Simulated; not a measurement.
# What PBE and CCSD(T) cost for CH5BFN

CH5BFN has 9 atoms, and is taken here as neutral and with spin multiplicity 1. A run at the CCSD(T)/def2-TZVPP level (194 basis functions) took 65 s, on 2 threads of an Arm Neoverse V1.

Neighbour distances include: B–N 1.25 Å, B–C 1.53 Å, F–H 0.94 Å, N–H 0.99 Å. No bond of normal length joins CH4BN and HF, which come within 1.82 Å. The geometry need not be a minimum. Single points, computed with an electronic-structure code. Hardware for each run: 2 threads of an Arm Neoverse V1.

| Method | Basis | Energy (hartree) | Correlation energy (hartree) | HOMO–LUMO gap (eV) | Wall time | Notes |
| --- | --- | --- | --- | --- | --- | --- |
| BLYP-D4 | def2-TZVPP (194 functions) | −220.63861 | – | – | 2.0 s |  |
| PBE-D4 | def2-TZVPP (194 functions) | −220.42798 | – | – | 1.6 s |  |
| B97M-V | def2-TZVPP (194 functions) | −220.64882 | – | – | 8.0 s |  |
| r²SCAN-D4 | def2-TZVPP (194 functions) | −220.56873 | – | – | 3.3 s |  |
| HF | STO-3G (25 functions) | −216.42279 | – | – | 0.10 s |  |
| B3LYP-D4 | def2-TZVPP (194 functions) | −220.70628 | – | – | 2.6 s |  |
| PBE0-D4 | def2-TZVPP (194 functions) | −220.44071 | – | 9.14 | 2.3 s |  |
| ωB97M-V | def2-TZVPP (194 functions) | −220.60058 | – | – | 7.5 s |  |
| PBE-QIDH | def2-TZVPP (194 functions) | −220.40847 | – | – | 4.1 s | 4 frozen orbitals |
| MP2 | def2-QZVPP (378 functions) | −220.29023 | −0.80741 | – | 17 s | 4 frozen orbitals |
| RPA@PBE | def2-TZVPP (194 functions) | −220.62359 | −1.18786 | – | 4.2 s | 4 frozen orbitals |
| CCSD(T) | def2-TZVPP (194 functions) | −220.27316 | −0.80075 | – | 65 s | 4 frozen orbitals |

At the same numerical settings on the same kind of machine, PBE-QIDH/def2-TZVPP took about 2.5 times as long as PBE-D4/def2-TZVPP, RPA@PBE/def2-TZVPP about 2.5 times and CCSD(T)/def2-TZVPP about 39 times. No ratio to PBE-D4/def2-TZVPP is drawn for MP2/def2-QZVPP, since the runs differ in settings.

The CCSD(T)/def2-TZVPP run was launched with `dft run in.yaml --threads 2 --pin off --events-out ev --progress --plain --max-ram 4352MiB`.

Each time is the wall time of a single run on a shared host, where other jobs can slow it. The program was a development build of December 2026, and later builds may differ in speed. Unless noted, its times include a search for a lower state from other starts. The results hold for the settings shown, and need not be converged.
